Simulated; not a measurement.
# The cost of calculations on Ga2F3

Ga2F3 has 5 atoms, and is taken here as neutral and with spin multiplicity 2. A run at the CCSD(T)/def2-SVP level (106 basis functions) finished in 26 s, on 4 threads of an Arm Neoverse V2, building on an earlier run. Every run below took under a minute.

Neighbour distances: Ga–F 1.78 to 2.06 Å. Single points, computed with an electronic-structure code. Settings: unrestricted; no search from other starts. Each one ran with 4 threads of an Arm Neoverse V2.

| Method | Basis | Energy (hartree) | Correlation energy (hartree) | Dipole (D) | Wall time | Notes |
| --- | --- | --- | --- | --- | --- | --- |
| PBE-D4 | def2-TZVP (189 functions) | −4148.67066 | – | 2.84 | 3.0 s | started from an earlier run; also forces |
| B97M-V | def2-TZVP (189 functions) | −4148.67302 | – | – | 11 s | started from an earlier run |
| r²SCAN-D4 | def2-TZVP (189 functions) | −4149.38639 | – | – | 6.5 s | started from an earlier run |
| HF | STO-3G (51 functions) | −4096.13075 | – | – | 1.8 s |  |
| PBE0-D4 | def2-TZVP (189 functions) | −4148.73461 | – | – | 4.9 s | started from an earlier run |
| ωB97X-V | def2-TZVP (189 functions) | −4149.06233 | – | – | 11 s | started from an earlier run |
| B2PLYP | def2-TZVP (189 functions) | −4148.64823 | – | – | 7.0 s | 21 frozen orbitals; started from an earlier run |
| MP2 | def2-TZVP (189 functions) | −4146.27422 | −1.16130 | – | 4.4 s | 21 frozen orbitals; started from an earlier run |
| CCSD(T) | def2-SVP (106 functions) | −4145.19696 | −0.95799 | – | 26 s | 21 frozen orbitals; started from an earlier run |

No ratio to PBE-D4/def2-TZVP is drawn for the higher levels, since the runs differ in settings. ⟨S²⟩ of the unrestricted determinant reaches 1.76, against 0.75 for a pure spin state.

The CCSD(T)/def2-SVP run was launched with `dft run in.yaml --threads 4 --pin off --events-out ev --progress --plain --max-ram 4787MiB`.

Times are wall-clock times, each measured once on a host shared with other jobs, which makes it rough. The times of the program are those of a development build of December 2026. The results hold for the settings shown, and need not be converged.
